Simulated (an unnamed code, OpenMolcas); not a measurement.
# What PBE and MP2 cost for RuO4

RuO4 (SMILES [O]=[Ru](=[O])(=[O])=[O]) has 5 atoms, and is taken here as neutral and with spin multiplicity 3, which need not be its ground state. A run at the MP2/def2-SVP level (87 basis functions) finished in 3.7 min in the unnamed code, on 1 thread of an Arm Neoverse V2.

Neighbour distances: Ru–O 1.66 Å. Single points, computed with the unnamed code. Settings: def2-SVP (87 functions); unrestricted; core potential. Hardware for each run: 1 thread of an Arm Neoverse V2.

| Method | Energy (hartree) | Correlation energy (hartree) | Wall time | Notes |
| --- | --- | --- | --- | --- |
| BLYP | −395.39518 | – | 65 s |  |
| PBE | −395.17708 | – | 68 s |  |
| r²SCAN | −395.31803 | – | 3.3 min |  |
| HF | −392.98260 | – | 2.4 min |  |
| B3LYP | −395.39762 | – | 72 s |  |
| BHLYP | −395.00965 | – | 58 s |  |
| PBE0 | −395.03215 | – | 36 s |  |
| MP2 | −394.08974 | −1.10714 | 3.7 min | 4 frozen orbitals |

No ratio to PBE is drawn for the higher levels, because of searches for a lower state. ⟨S²⟩ of the unrestricted determinant reaches 3.11, against 2.00 for a pure spin state.

The geometry is the same as above. Single points, computed with OpenMolcas 26.06. Settings: def2-SVP (87 functions); unrestricted; core potential. Each one ran with 1 thread of an AMD EPYC 9R45 (Zen 5).

| Method | Energy (hartree) | Dipole (D) |
| --- | --- | --- |
| BLYP | −395.39518 | 0.00 |
| r²SCAN | −395.31797 | 0.00 |
| HF | −392.98260 | 0.33 |
| PBE0 | −395.03214 | 0.99 |

⟨S²⟩ of the unrestricted determinant reaches 3.11, against 2.00 for a pure spin state.

The MP2 run was launched with `dft run molecule.yaml --threads 1 --pin off --max-ram 3480MiB --events-out events.jsonl --progress --plain --runs-dir runs`.

Each time is the wall time of a single run on a host shared with other jobs, which makes it rough. The times of the unnamed code are those of a development build of December 2026. Unless noted, its times include a search for a lower state from other starts. The results hold for the settings shown, and need not be converged.
